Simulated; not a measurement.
# Timings for Ba8Zr8SiO23: PBE, HSE06 and more

The system is a supercell of composition Ba8Zr8SiO23 with a charge of −1 per cell. A run at the HSE06 level (40 atoms, 1×1×1 k mesh) finished in 32 s, on one NVIDIA H100 GPU and 2 threads of an AMD EPYC 7R13 (Zen 3). Every run below took under five minutes.

Cell: 40 atoms, edges of 8.362 Å, angles of 90°, 14.62 Å³ per atom. Single points with forces, populations and analysis of states, computed with an electronic-structure code. Settings: spin-polarised.

| Method | Basis | k mesh | Gap (eV) | Largest force (eV/Å) | Net moment (μB) | Wall time | Hardware | Notes |
| --- | --- | --- | --- | --- | --- | --- | --- | --- |
| PBE | PAW, 420 eV | 1×1×1 shifted | 0.60 | 0.149 | 1.00 | 55 s | 2 threads, AMD EPYC 7R13 (Zen 3) | symmetry off |
| r²SCAN | PAW, 500 eV | 1×1×1 shifted | 0.95 | 0.179 | 1.00 | 1.8 min | 2 threads, AMD EPYC 7R13 (Zen 3) | symmetry off |
| HSE06 | PAW, 420 eV | 1×1×1 | 1.24 | 0.737 | 1.00 | 32 s | 1 × NVIDIA H100 + 2 threads, AMD EPYC 7R13 (Zen 3) |  |

No ratio to PBE is drawn for r²SCAN or HSE06, since the runs differ in hardware or settings.

The HSE06 run was launched with `dft run in.yaml --threads 2 --pin off --max-ram 20900MiB --runs-dir r --events-out ev --progress --plain --backend cuda --devices 0, --max-vram 18GiB`.

Times are wall-clock times, each measured once on a host shared with other jobs, which makes it rough. Other jobs may have used the GPU too. The times of the program are those of a development build of December 2026. With spin, its times can include a search for a lower state. Gaps lie between the cell's highest filled and lowest empty level on the k mesh. The 1×1×1 mesh is coarse, and a denser one would cost more. The results hold for the settings shown, and need not be converged.
